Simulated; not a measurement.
Timings for C6H4FN: r²SCAN, CCSD(T) and more

C6H4FN (SMILES C#Cc1cc[nH]c1F) has 12 atoms, and is taken here as neutral and with spin multiplicity 1. A run at the CCSD(T)/def2-SVP level (132 basis functions) took 23 s, on 2 threads of an Intel Xeon Platinum 8488C (Sapphire Rapids).

Neighbour distances include: C–F 1.32 Å, C–N 1.36 to 1.39 Å, C–C 1.21 to 1.44 Å, N–H 1.01 Å. Single points, computed with an electronic-structure code. Each run used 2 threads of an Intel Xeon Platinum 8488C (Sapphire Rapids).

Method   Basis                       Energy (hartree)  Correlation energy (hartree)  Wall time  Notes
MP2      def2-TZVPP (304 functions)  −384.85290        −1.37223                      12 s       8 frozen orbitals
CCSD(T)  def2-SVP (132 functions)    −384.23021        −1.18832                      23 s       8 frozen orbitals

No cost ratio is given, since the runs differ in settings.

Another geometry was used too. Neighbour distances include: C–F 1.34 Å, C–N 1.35 to 1.37 Å, C–C 1.20 to 1.42 Å, N–H 1.01 Å. Single point, computed with an electronic-structure code. Settings: def2-SVP (132 functions); no search from other starts. r²SCAN-D4 took 2.0 s on 2 threads of an Intel Xeon Platinum 8488C (Sapphire Rapids). Result: energy −385.05764 hartree, HOMO–LUMO gap 4.94 eV.

The CCSD(T)/def2-SVP run was launched with:
    dft run input.yaml --threads 2 --pin off --max-ram 5220MiB --events-out events.jsonl --progress --plain --runs-dir runs

Times are wall-clock times, each measured once on a host shared with other jobs, which makes it rough. The program was a development build of December 2026, and later builds may differ in speed. Unless noted, its times include a search for a lower state from other starts. The results hold for the settings shown, and need not be converged.
